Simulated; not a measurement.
# How long does HSE06 take for In17Ga15As32?

The system is a periodic cell of composition In17Ga15As32. A run at the HSE06 level (128 atoms, 1×1×1 k mesh) needed 5.2 min, on one NVIDIA GB300 GPU and 8 threads of an Arm Neoverse V2. Every run below took under ten minutes.

Cell: 128 atoms, space group P1, edges of 16.647 Å, angles of 60°, 25.49 Å³ per atom. Single points with forces, populations and analysis of states, run with an electronic-structure code. Settings: a 1×1×1 k mesh; no spin polarisation. Hardware for each run: one NVIDIA GB300 GPU and 8 threads of an Arm Neoverse V2.
- PBE (plane waves to 420 eV with PAW): 11 s; no gap, largest force 0.125 eV/Å
- r²SCAN (plane waves to 500 eV with PAW): 20 s; gap 0.36 eV, largest force 0.110 eV/Å
- HSE06 (plane waves to 420 eV with PAW): 5.2 min; gap 0.76 eV, largest force 0.096 eV/Å

No ratio to PBE is drawn for r²SCAN or HSE06, because of different settings or a GPU on a shared host. HSE06 gives a gap of 0.76 eV where PBE gives none.

The HSE06 run was launched with `dft run in.yaml --threads 8 --pin off --max-ram 118750MiB --runs-dir r --events-out ev --progress --plain --backend cuda --devices 0,`.

Each time is the wall time of a single run on a shared host, where other jobs can slow it. Other jobs may have used the GPU too. The program was a development build of December 2026, and later builds may differ in speed. Gaps are read on the k mesh, which can miss the band edges. The 1×1×1 mesh is coarse, and a denser one would cost more. Results belong to these settings; their convergence is not shown here.
